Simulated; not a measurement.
# How long does r²SCAN take for C5H7NSi2?

C5H7NSi2 (SMILES C#CC([SiH3])=C[SiH2]C#N) has 15 atoms, and is taken here as neutral and with spin multiplicity 1. A run at the r²SCAN-D4/def2-SVP level (155 basis functions) took 2.2 s, on 4 threads of an Arm Neoverse V1. Every run below took under ten seconds.

Neighbour distances include: Si–C 1.87 to 1.90 Å, C–N 1.15 Å, C–C 1.20 to 1.41 Å, Si–H 1.46 to 1.47 Å. Single points, computed with an electronic-structure code. Each one ran with 4 threads of an Arm Neoverse V1.
- r²SCAN-D4 (def2-SVP, 155 functions; no search from other starts): 2.2 s; energy −827.79549 hartree
- HF (STO-3G, 55 functions): 0.24 s; energy −815.94043 hartree

No cost ratio is given, since the runs differ in settings.

The r²SCAN-D4/def2-SVP run was launched with `dft run input.yaml --threads 4 --pin off --max-ram 7830MiB --events-out events.jsonl --progress --plain --runs-dir runs`.

Each time is the wall time of a single run on a host shared with other jobs, which makes it rough. The program was a development build of December 2026, and later builds may differ in speed. Unless noted, its times include a search for a lower state from other starts. The results hold for the settings shown, and need not be converged.
